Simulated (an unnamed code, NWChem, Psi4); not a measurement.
# What PBE and CCSD(T) cost for C4H4O

C4H4O has 9 atoms, and is taken here as neutral and with spin multiplicity 1. A run at the CCSD(T)/cc-pVQZ level (395 basis functions) needed 23 s in the unnamed code, on one NVIDIA H100 GPU and 2 threads of an AMD EPYC 7R13 (Zen 3).

Neighbour distances: C–O 1.36 Å, C–C 1.36 to 1.43 Å, C–H 1.08 Å. Single points, run with the unnamed code.

| Method | Basis | Energy (hartree) | Correlation energy (hartree) | HOMO–LUMO gap (eV) | Wall time | Hardware | Notes |
| --- | --- | --- | --- | --- | --- | --- | --- |
| PBE | cc-pVQZ (395 functions) | −229.84655 | – | 4.81 | 2.5 s | 1 × NVIDIA H100 + 2 threads, AMD EPYC 7R13 (Zen 3) |  |
| r²SCAN | cc-pVQZ (395 functions) | −229.99449 | – | – | 2.4 s | 1 × NVIDIA H100 + 2 threads, AMD EPYC 7R13 (Zen 3) |  |
| HF | cc-pVTZ (206 functions) | −228.70579 | – | – | 27 s | 1 thread, AMD EPYC 7R13 (Zen 3) | unrestricted |
| B3LYP | cc-pVQZ (395 functions) | −230.12621 | – | – | 3.5 s | 1 × NVIDIA H100 + 2 threads, AMD EPYC 7R13 (Zen 3) |  |
| HSE06 | cc-pVQZ (395 functions) | −229.84317 | – | – | 2.4 s | 1 × NVIDIA H100 + 2 threads, AMD EPYC 7R13 (Zen 3) |  |
| ωB97M-V | cc-pVQZ (395 functions) | −230.03711 | – | 11.09 | 6.0 s | 1 × NVIDIA H100 + 2 threads, AMD EPYC 7R13 (Zen 3) |  |
| B2PLYP | cc-pVQZ (395 functions) | −229.95306 | – | – | 3.3 s | 1 × NVIDIA H100 + 2 threads, AMD EPYC 7R13 (Zen 3) | 5 frozen orbitals |
| RPA@PBE | cc-pVQZ (395 functions) | −230.13632 | −1.46501 | – | 4.0 s | 1 × NVIDIA H100 + 2 threads, AMD EPYC 7R13 (Zen 3) | 5 frozen orbitals |
| MRCISD+Q(8,8) | cc-pVDZ (90 functions) | −229.38541 | – | – | 30 s | 1 × NVIDIA H100 + 2 threads, AMD EPYC 7R13 (Zen 3) | frozen core |
| CCSD(T) | cc-pVQZ (395 functions) | −229.70241 | −0.98139 | – | 23 s | 1 × NVIDIA H100 + 2 threads, AMD EPYC 7R13 (Zen 3) | 5 frozen orbitals |
| BCCD(T) | cc-pVQZ (395 functions) | −229.70275 | −0.98173 | – | 23 s | 1 × NVIDIA H100 + 2 threads, AMD EPYC 7R13 (Zen 3) | 5 frozen orbitals |
| CCSDT(Q) | cc-pVDZ (90 functions) | −229.41113 | −0.76876 | – | 78 s | 1 × NVIDIA H100 + 2 threads, AMD EPYC 7R13 (Zen 3) | 5 frozen orbitals |
| CCSDTQ | STO-3G (29 functions) | −226.09504 | −0.34561 | – | 21 s | 1 × NVIDIA H100 + 2 threads, AMD EPYC 7R13 (Zen 3) | 5 frozen orbitals |

No ratio to PBE/cc-pVQZ is drawn for the higher levels, because of different settings or a GPU on a shared host.

Another geometry was used too. Neighbour distances: C–O 1.35 Å, C–C 1.35 to 1.43 Å, C–H 1.08 Å. Single points, computed with Psi4 1.11. Settings: def2-SVP (90 functions).

| Method | Energy (hartree) | Correlation energy (hartree) | HOMO–LUMO gap (eV) | Dipole (D) | Hardware | Notes |
| --- | --- | --- | --- | --- | --- | --- |
| revPBE | −229.79384 | – | 5.11 | 0.44 | 1 thread, Intel Xeon Platinum 8488C (Sapphire Rapids) | also forces |
| TPSS | −229.89918 | – | 5.25 | 0.49 | 1 thread, Intel Xeon Platinum 8488C (Sapphire Rapids) | also forces |
| HF | −228.45456 | – | 13.14 | 0.77 | 1 thread, AMD EPYC 9R45 (Zen 5) | also forces |
| BHLYP | −229.71685 | – | 9.14 | 0.66 | 1 thread, Intel Xeon Platinum 8488C (Sapphire Rapids) | also forces |
| B2PLYP | −229.61674 | – | – | – | 1 thread, Intel Xeon 6975P-C (Granite Rapids) | 5 frozen orbitals; density fitting for correlation |
| MP2 | −229.15821 | −0.70365 | – | – | 1 thread, AMD EPYC 9R45 (Zen 5) | 5 frozen orbitals |
| MP3 | −229.17947 | −0.72491 | – | – | 1 thread, Intel Xeon Platinum 8488C (Sapphire Rapids) | 5 frozen orbitals |
| CCSD(T) | −229.21500 | −0.76044 | – | – | 1 thread, Intel Xeon Platinum 8175M (Skylake) | 5 frozen orbitals |

MP2 gives 93 % of the correlation energy of CCSD(T).

Neighbour distances at the start: C–O 1.36 Å, C–C 1.37 to 1.44 Å, C–H 1.09 to 1.10 Å. Geometry optimisations, computed with the unnamed code.

| Method | Basis | Energy (hartree) | Dipole (D) | Wall time | Hardware | Notes |
| --- | --- | --- | --- | --- | --- | --- |
| LDA | def2-SVP (90 functions) | −227.89846 | 0.45 | 1.5 s | 4 threads, AMD EPYC 9R45 (Zen 5) |  |
| r²SCAN-D4 | def2-TZVPP (211 functions) | −229.98702 | 0.57 | 32 s | 4 threads, Intel Xeon at 2.5 GHz (Skylake/Cascade Lake) |  |
| PBE0-D4 | def2-TZVPP (211 functions) | −229.85261 | 0.57 | 24 s | 4 threads, Intel Xeon Platinum 8259CL (Cascade Lake) |  |
| B2PLYP | def2-TZVPP (211 functions) | −229.92761 | – | 1.9 min | 4 threads, Intel Xeon at 2.5 GHz (Skylake/Cascade Lake) | 5 frozen orbitals |

No ratio to LDA/def2-SVP is drawn for r²SCAN-D4/def2-TZVPP, PBE0-D4/def2-TZVPP or B2PLYP/def2-TZVPP, since the runs differ in hardware and settings.

Neighbour distances: C–O 1.35 Å, C–C 1.35 to 1.43 Å, C–H 1.08 Å. Single points, computed with NWChem 7.3.0.

| Method | Basis | Energy (hartree) | Correlation energy (hartree) | HOMO–LUMO gap (eV) | Dipole (D) | Hardware | Notes |
| --- | --- | --- | --- | --- | --- | --- | --- |
| PBE | cc-pVTZ (206 functions) | −229.82740 | – | 5.00 | 0.47 | 1 thread, AMD EPYC 7R13 (Zen 3) | also forces |
| r²SCAN | def2-TZVP (179 functions) | −229.98351 | – | 5.30 | 0.54 | 1 thread, AMD EPYC 9R45 (Zen 5) | also forces |
| HF | def2-TZVP (179 functions) | −228.71466 | – | – | 0.72 | 1 thread, AMD EPYC 9R45 (Zen 5) |  |
| B3LYP | def2-SVP (90 functions) | −229.85539 | – | 6.70 | 0.55 | 1 thread, Intel Xeon Platinum 8488C (Sapphire Rapids) | also forces |
| B2PLYP | def2-SVP (90 functions) | −229.61681 | – | – | – | 1 thread, Intel Xeon Platinum 8488C (Sapphire Rapids) | 5 frozen orbitals |
| MP2 | 6-311+G** (134 functions) | −229.43524 | −0.75132 | – | – | 1 thread, AMD EPYC 9R45 (Zen 5) | 5 frozen orbitals; also forces |
| CCSD(T) | def2-SVP (90 functions) | −229.21500 | −0.76044 | – | – | 1 thread, Intel Xeon Platinum 8259CL (Cascade Lake) | 5 frozen orbitals |

No ratio to PBE/cc-pVTZ is drawn for the higher levels, since the runs differ in hardware and settings.

The CCSD(T)/cc-pVQZ run was launched with `dft run in.yaml --threads 2 --pin off --events-out ev --progress --plain --max-ram 34560MiB --backend cuda --devices 0, --max-vram 37GiB`.

Each time is the wall time of a single run on a host shared with other jobs, which makes it rough. Other jobs may have used the GPU too. The unnamed code was a development build of December 2026, and later builds may differ in speed. Unless noted, its times include a search for a lower state from other starts. Results belong to these settings; their convergence is not shown here.
